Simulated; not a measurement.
# How long does HSE06 take for Si48C46?

The system is a supercell of composition Si48C46 with a charge of −1 per cell. A run at the HSE06 level (94 atoms, 1×1×1 shifted k mesh) needed 3.5 min, on 8 threads of an Intel Xeon 6975P-C (Granite Rapids), building on an earlier run. Every run below took under five minutes.

Cell: 94 atoms, edges of 10.718, 10.718 and 10.129 Å, angles of 90°, 90° and 120°, 10.72 Å³ per atom. Single points with forces, computed with an electronic-structure code. Settings: spin-polarised; total moment held. Hardware for each run: 8 threads of an Intel Xeon 6975P-C (Granite Rapids).
- PBE (plane waves to 420 eV with PAW (an earlier set); 2×2×2 shifted mesh; started from an earlier run; also populations, field gradients and analysis of states): 53 s; gap 0.41 eV, largest force 0.168 eV/Å, net moment 1.00 μB
- r²SCAN (plane waves to 500 eV with PAW (an earlier set); 1×1×1 shifted mesh): 32 s; gap 0.90 eV, largest force 0.231 eV/Å, net moment 1.00 μB
- HSE06 (plane waves to 420 eV with PAW (an earlier set); 1×1×1 shifted mesh; started from an earlier run; also populations, field gradients and analysis of states): 3.5 min; largest force 0.253 eV/Å

No ratio to PBE is drawn for r²SCAN or HSE06, since the runs differ in settings. At one k point in this cell, the results of HSE06 may be off.

The HSE06 run was launched with `dft run input.yaml --threads 8 --pin off --max-ram 19783MiB --backend cpu --events-out ev --progress --plain --runs-dir out`.

Times are wall-clock times, each measured once on a shared host, where other jobs can slow it. The program was a development build of December 2026, and later builds may differ in speed. With spin, its times can include a search for a lower state. Gaps lie between the cell's highest filled and lowest empty level on the k mesh. The results hold for the settings shown, and need not be converged.
